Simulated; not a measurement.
# How long does CCSD(T) take for C2H4BrNSi?

C2H4BrNSi (SMILES Br[SiH]1C=NC1) has 9 atoms, and is taken here as neutral and with spin multiplicity 1. A run at the CCSD(T)/def2-TZVPP level (239 basis functions) took 3.5 min, on 4 threads of an Arm Neoverse V1.

Neighbour distances include: Si–Br 2.22 Å, Si–C 1.87 to 1.89 Å, C–N 1.28 to 1.49 Å, Si–H 1.49 Å. Single points, computed with an electronic-structure code. Each run used 4 threads of an Arm Neoverse V1.

| Method | Basis | Energy (hartree) | Correlation energy (hartree) | HOMO–LUMO gap (eV) | Dipole (D) | Wall time | Notes |
| --- | --- | --- | --- | --- | --- | --- | --- |
| PBE-D4 | def2-TZVPP (239 functions) | −2996.38496 | – | 3.47 | 0.72 | 2.9 s | also forces |
| r²SCAN-D4 | def2-TZVPP (239 functions) | −2996.96161 | – | 3.90 | 0.78 | 6.0 s | also forces |
| PBE0-D4 | def2-TZVPP (239 functions) | −2996.50873 | – | 5.87 | – | 3.8 s |  |
| ωB97M-V | def2-TZVPP (239 functions) | −2996.86396 | – | 10.29 | 0.88 | 14 s | also forces |
| ωB97X-V | def2-TZVPP (239 functions) | −2996.75716 | – | 10.51 | – | 9.5 s |  |
| B2PLYP | def2-TZVPP (239 functions) | −2996.46154 | – | – | – | 7.0 s | 17 frozen orbitals |
| MP2 | def2-QZVPP (450 functions) | −2995.25647 | −1.27015 | – | – | 31 s | 17 frozen orbitals |
| CCSD(T) | def2-TZVPP (239 functions) | −2994.90315 | −0.98106 | – | – | 3.5 min | 17 frozen orbitals |

On like hardware and at like settings, r²SCAN-D4/def2-TZVPP took about 2.1 times as long as PBE-D4/def2-TZVPP, and ωB97M-V/def2-TZVPP about 4.9 times. No ratio to PBE-D4/def2-TZVPP is drawn for the other higher levels, since the runs differ in settings.

The CCSD(T)/def2-TZVPP run was launched with `dft run in.yaml --threads 4 --pin off --events-out ev --progress --plain --max-ram 10444MiB`.

Each time is the wall time of a single run on a host shared with other jobs, which makes it rough. The program was a development build of December 2026, and later builds may differ in speed. Unless noted, its times include a search for a lower state from other starts. Results belong to these settings; their convergence is not shown here.
